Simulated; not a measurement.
# BNH4: results and run times by method

BNH4 has 6 atoms, and is taken here as neutral and with spin multiplicity 1. A run at the CCSD(T)/def2-TZVPP level (118 basis functions) finished in 17 s, on 1 thread of an AMD EPYC (Zen 3). Every run below took under a minute.

Neighbour distances: B–N 1.68 Å, N–H 1.02 to 1.04 Å, B–H 1.24 Å. Single points, run with an electronic-structure code. Each one ran with 1 thread of an AMD EPYC (Zen 3).

| Method | Basis | Energy (hartree) | Correlation energy (hartree) | HOMO–LUMO gap (eV) | Dipole (D) | Wall time | Notes |
| --- | --- | --- | --- | --- | --- | --- | --- |
| PBE0 | def2-TZVPD (110 functions) | −81.80006 | – | 3.41 | 6.00 | 5.1 s | also forces |
| CCSD(T) | def2-TZVPP (118 functions) | −81.73347 | −0.36804 | – | – | 17 s | 2 frozen orbitals |

No cost ratio is given, since the runs differ in settings. A busy host probably lengthened the run of PBE0/def2-TZVPD.

Another geometry was used too. Neighbour distances: B–N 1.62 Å, N–H 1.02 Å, B–H 1.22 Å. Single point, computed with an electronic-structure code. Settings: def2-SVP (48 functions); no search from other starts. r²SCAN-D4 took 2.1 s on 1 thread of an AMD EPYC (Zen 3). Result: energy −81.74816 hartree.

A busy host probably lengthened the run of r²SCAN-D4.

The CCSD(T)/def2-TZVPP run was launched with `dft run input.yaml --threads 1 --pin off --max-ram 2610MiB --events-out events.jsonl --progress --plain --runs-dir runs`.

Times are wall-clock times, each measured once on a host shared with other jobs, which makes it rough. The program was a development build of December 2026, and later builds may differ in speed. Unless noted, its times include a search for a lower state from other starts. The results hold for the settings shown, and need not be converged.
